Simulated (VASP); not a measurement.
# How long does r²SCAN take for NiSi?

The system is a crystal of composition NiSi. A run at the r²SCAN level (4 atoms, 6×6×4 shifted k mesh) took 8.8 min in VASP, with 1 MPI rank on an Intel Xeon Platinum 8259CL (Cascade Lake).

Cell: 4 atoms, space group P6_3/mmc, edges of 3.484, 3.484 and 4.545 Å, angles of 90°, 90° and 120°, 11.94 Å³ per atom. Single points with forces and stress, run with VASP 6.6.1. Settings: no spin polarisation.

| Method | Basis | k mesh | Gap (eV) | Pressure (GPa) | Largest force (eV/Å) | Wall time | Hardware | Notes |
| --- | --- | --- | --- | --- | --- | --- | --- | --- |
| PBE | PAW (Ni, Si), 520 eV | 6×6×4 | none | 15.4 | 0.002 | 21 s | 1 MPI rank, Intel Xeon 6975P-C (Granite Rapids) |  |
| r²SCAN | PAW (Ni, Si), 550 eV | 6×6×4 shifted | none | 10.1 | 0.075 | 8.8 min | 1 MPI rank, Intel Xeon Platinum 8259CL (Cascade Lake) | symmetry off |

No cost ratio is given, since the runs differ in hardware and settings. The time of r²SCAN includes a first step with PBE, which took 2.6 min.

Each step of the r²SCAN run was launched with `mpirun -np 1 vasp_std > vasp.out`.

Times are wall-clock times, each measured once on a shared host, where other jobs can slow it. The results hold for the settings shown, and need not be converged.
